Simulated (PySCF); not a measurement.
C5H5FO at 3 levels of theory: results, times and hardware

C5H5FO (SMILES O=CC#CCCF) has 12 atoms, and is taken here as neutral and with spin multiplicity 1. An NMR calculation at the PBE0/pcSseg-1 level (144 basis functions) finished in 14 s in PySCF, on 1 thread of an Arm Neoverse V2. Every run below took under a minute.

Neighbour distances: C–F 1.37 Å, C–O 1.20 Å, C–C 1.20 to 1.53 Å, C–H 1.09 to 1.11 Å. NMR calculations, run with PySCF 2.14.0 (with in-house routines). Settings: density fitting. Each run used 1 thread of an Arm Neoverse V2.

Method     Basis                     Mean C shielding (ppm)  Mean H shielding (ppm)  HOMO–LUMO gap (eV)  Wall time  Notes
KT2        pcSseg-1 (144 functions)  94.4                    26.55                   3.53                18 s
CAM-B3LYP  cc-pVDZ (123 functions)   107.5                   26.95                   8.69                15 s       also field gradients
PBE0       pcSseg-1 (144 functions)  90.6                    26.72                   6.02                14 s       also field gradients

No ratio to KT2/pcSseg-1 is drawn for CAM-B3LYP/cc-pVDZ or PBE0/pcSseg-1, since the runs differ in settings.

Times are wall-clock times, each measured once on a host shared with other jobs, which makes it rough. Results belong to these settings; their convergence is not shown here.
